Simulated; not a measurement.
Timings for Ca8Ti9O24: PBEsol and HSE06

The system is a supercell of composition Ca8Ti9O24. A run at the HSE06 level (41 atoms, 1×1×1 shifted k mesh) needed 76 s, on 8 threads of an Intel Xeon Platinum 8488C (Sapphire Rapids). Every run below took under five minutes.

Starting cell: 41 atoms, edges of 7.683 Å, angles of 90°, 11.06 Å³ per atom. Relaxation of the atoms, run with an electronic-structure code. Further output: populations. Settings: plane waves to 420 eV with PAW; a 1×1×1 shifted k mesh; no spin polarisation; symmetry off. PBEsol took 40 s on 8 threads of an Intel Xeon Platinum 8488C (Sapphire Rapids). Result: gap 0.34 eV.

Cell: 41 atoms, edges of 7.683 Å, angles of 90°, 11.06 Å³ per atom. Its atoms' positions may differ from those above. Single point with forces, populations and analysis of states, computed with an electronic-structure code. Settings: plane waves to 420 eV with PAW; a 1×1×1 shifted k mesh; no spin polarisation; symmetry off. HSE06 took 76 s on 8 threads of an Intel Xeon Platinum 8488C (Sapphire Rapids). Result: gap 0.69 eV, largest force 0.529 eV/Å.

At one k point in this cell, the results of HSE06 may be off. The forces show that the atoms are well away from equilibrium.

The HSE06 run was launched with:
    dft run in.yaml --threads 8 --pin off --max-ram 13300MiB --runs-dir r --events-out ev --progress --plain

Each time is the wall time of a single run on a shared host, where other jobs can slow it. The program was a development build of December 2026, and later builds may differ in speed. Gaps lie between the cell's highest filled and lowest empty level on the k mesh. The 1×1×1 mesh is coarse, and a denser one would cost more. Results belong to these settings; their convergence is not shown here.
